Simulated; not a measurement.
# C3H4F2O3 at 3 levels of theory: results, times and hardware

C3H4F2O3 (SMILES COC(F)(F)OC=O) has 12 atoms, and is taken here as neutral and with spin multiplicity 1. A run at the CCSD(T)/def2-SVP level (132 basis functions) needed 29 s, on 4 threads of an Arm Neoverse V1.

Neighbour distances: C–F 1.35 Å, C–O 1.19 to 1.43 Å, C–H 1.10 to 1.11 Å. Single points, computed with an electronic-structure code. Each one ran with 4 threads of an Arm Neoverse V1.

| Method | Basis | Energy (hartree) | Correlation energy (hartree) | Wall time | Notes |
| --- | --- | --- | --- | --- | --- |
| MP2 | def2-TZVPP (304 functions) | −541.31004 | −1.67133 | 6.9 s | 8 frozen orbitals |
| CCSD(T) | def2-SVP (132 functions) | −540.36059 | −1.37556 | 29 s | 8 frozen orbitals |

No ratio is drawn from the two times, since the runs differ in settings.

Another geometry was used too. Neighbour distances: C–F 1.34 to 1.36 Å, C–O 1.18 to 1.43 Å, C–H 1.09 to 1.10 Å. Single point, computed with an electronic-structure code. Settings: def2-SVP (132 functions); no search from other starts. r²SCAN-D4 took 1.6 s on 4 threads of an Arm Neoverse V1. Result: energy −541.41862 hartree.

The CCSD(T)/def2-SVP run was launched with `dft run input.yaml --threads 4 --pin off --max-ram 7830MiB --events-out events.jsonl --progress --plain --runs-dir runs`.

Each time is the wall time of a single run on a host shared with other jobs, which makes it rough. The times of the program are those of a development build of December 2026. Unless noted, its times include a search for a lower state from other starts. Results belong to these settings; their convergence is not shown here.
